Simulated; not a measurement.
# The cost of calculations on AlGeNO

AlGeNO has 4 atoms, and is taken here as neutral and with spin multiplicity 1. A run at the CCSD(T)/def2-TZVPP level (152 basis functions) finished in 46 s, on 1 thread of an AMD EPYC (Zen 3). Every run below took under a minute.

Neighbour distances: Ge–N 1.63 Å, Al–O 1.64 Å, N–O 1.36 Å. Single points, computed with an electronic-structure code. Hardware for each run: 1 thread of an AMD EPYC (Zen 3).

| Method | Basis | Energy (hartree) | Wall time | Notes |
| --- | --- | --- | --- | --- |
| r²SCAN-D4 | def2-SVP (78 functions) | −2448.81953 | 4.5 s | no search from other starts |
| HF | STO-3G (37 functions) | −2418.29197 | 1.5 s |  |

No ratio is drawn from the two times, since the runs differ in settings.

Another geometry was used too. Neighbour distances: Ge–N 1.68 Å, Al–O 1.74 Å, N–O 1.29 Å. Single point, computed with an electronic-structure code. Settings: def2-TZVPP (152 functions). CCSD(T) (16 frozen orbitals) took 46 s on 1 thread of an AMD EPYC (Zen 3). Result: energy −2447.35697 hartree, correlation energy −0.77086 hartree.

The CCSD(T)/def2-TZVPP run was launched with `dft run input.yaml --threads 1 --pin off --max-ram 2610MiB --events-out events.jsonl --progress --plain --runs-dir runs`.

Each time is the wall time of a single run on a shared host, where other jobs can slow it. The times of the program are those of a development build of December 2026. Unless noted, its times include a search for a lower state from other starts. The results hold for the settings shown, and need not be converged.
